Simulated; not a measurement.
# Timings for Zn5O2Cl6: PBE, PBE0 and more

Zn5O2Cl6 has 13 atoms, and is taken here as neutral and with spin multiplicity 1. A run at the PBE0-D4/def2-SVP level (291 basis functions) finished in 25 s, on 6 threads of an Intel Xeon at 2.5 GHz, building on an earlier run.

Neighbour distances: Zn–Zn 2.74 to 2.96 Å, Zn–Cl 2.11 to 2.59 Å, Zn–O 1.86 to 2.11 Å. Single points, computed with an electronic-structure code. Settings: def2-SVP (291 functions); no search from other starts; started from an earlier run. Each one ran with 6 threads of an Intel Xeon at 2.5 GHz.
- PBE-D4 (also forces): 13 s; energy −11804.24867 hartree, HOMO–LUMO gap 3.03 eV, dipole 3.51 D
- r²SCAN-D4: 28 s; energy −11806.62343 hartree, HOMO–LUMO gap 3.59 eV
- PBE0-D4: 25 s; energy −11804.62342 hartree, HOMO–LUMO gap 5.24 eV

No ratio to PBE-D4 is drawn for r²SCAN-D4 or PBE0-D4, since the runs differ in settings.

The PBE0-D4 run was launched with `dft run in.yaml --threads 6 --pin off --events-out ev --progress --plain --max-ram 7833MiB`.

Each time is the wall time of a single run on a shared host, where other jobs can slow it. The program was a development build of December 2026, and later builds may differ in speed. The results hold for the settings shown, and need not be converged.
